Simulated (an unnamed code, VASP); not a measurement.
# HfCo at 4 levels of theory: results, times and hardware

The system is a crystal of composition HfCo. A run at the HSE06 level (2 atoms, 8×8×8 k mesh) took 4.1 min in the unnamed code, on 2 threads of an Arm Neoverse V1.

Cell: 2 atoms, space group Pm-3m, edges of 3.165 Å, angles of 90°, 15.85 Å³ per atom. Single points with forces, stress and populations, run with the unnamed code. Settings: spin-polarised. Each run used 2 threads of an Arm Neoverse V1.
- PBE (plane waves to 420 eV with PAW; 10×10×10 mesh): 8.0 s; no gap, pressure −0.1 GPa, net moment 0.81 μB
- r²SCAN (plane waves to 500 eV with PAW; 10×10×10 mesh; also fields on a grid): 17 s; no gap, pressure 0.9 GPa, net moment 0.96 μB
- HSE06 (plane waves to 420 eV with PAW; 8×8×8 mesh; also fields on a grid): 4.1 min; no gap, pressure 5.5 GPa, net moment 0.95 μB

No ratio to PBE is drawn for r²SCAN or HSE06, since the runs differ in settings.

Starting cell: 2 atoms, space group Pm-3m, edges of 3.164 Å, angles of 90°, 15.84 Å³ per atom. Relaxations of cell and atoms, run with VASP 6.6.1. Further output: populations. Settings: plane waves to 600 eV with PAW (Co, Hf_pv); spin-polarised.
- PBEsol (12×12×12 mesh): relaxed volume 14.98 Å³/atom, no gap, net moment 0.40 μB
- r²SCAN (8×8×8 mesh): relaxed volume 15.20 Å³/atom, no gap, net moment 0.08 μB

The HSE06 run was launched with `dft run input.yaml --threads 2 --pin off --max-ram 2662MiB --backend cpu --events-out ev --progress --plain --runs-dir out`.

Each time is the wall time of a single run on a shared host, where other jobs can slow it. The unnamed code was a development build of December 2026, and later builds may differ in speed. With spin, its times can include a search for a lower state. The results hold for the settings shown, and need not be converged.
